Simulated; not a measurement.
# The cost of calculations on CH5Sn

CH5Sn (SMILES [CH2-][SnH3]) has 7 atoms, and is taken here with a charge of −1 and with spin multiplicity 1. A run at the CCSD(T)/def2-TZVPPD level (178 basis functions) needed 50 s, on 2 threads of an Arm Neoverse V2.

Neighbour distances: Sn–C 2.08 Å, Sn–H 1.75 to 1.79 Å, C–H 1.10 Å. Single points, computed with an electronic-structure code. Settings: def2-TZVPPD (178 functions); core potential. Each one ran with 2 threads of an Arm Neoverse V2.
- PBE-D4: 1.7 s; energy −255.30377 hartree
- r²SCAN-D4: 3.4 s; energy −255.41931 hartree
- B3LYP-D4: 2.4 s; energy −255.45845 hartree
- PBE0-D4: 2.2 s; energy −255.31942 hartree, HOMO–LUMO gap 3.62 eV
- ωB97M-V: 8.5 s; energy −255.27874 hartree
- CCSD(T) (5 frozen orbitals): 50 s; energy −254.63602 hartree, correlation energy −0.58561 hartree

At the same numerical settings on the same kind of machine, r²SCAN-D4 took about 2.0 times as long as PBE-D4, ωB97M-V about 5.0 times and CCSD(T) about 29 times. The highest filled level lies above zero in at least one run, where the extra charge is then held only by the finite basis.

The CCSD(T) run was launched with `dft run in.yaml --threads 2 --pin off --events-out ev --progress --plain --max-ram 4352MiB`.

Times are wall-clock times, each measured once on a host shared with other jobs, which makes it rough. The times of the program are those of a development build of December 2026. Unless noted, its times include a search for a lower state from other starts. Results belong to these settings; their convergence is not shown here.
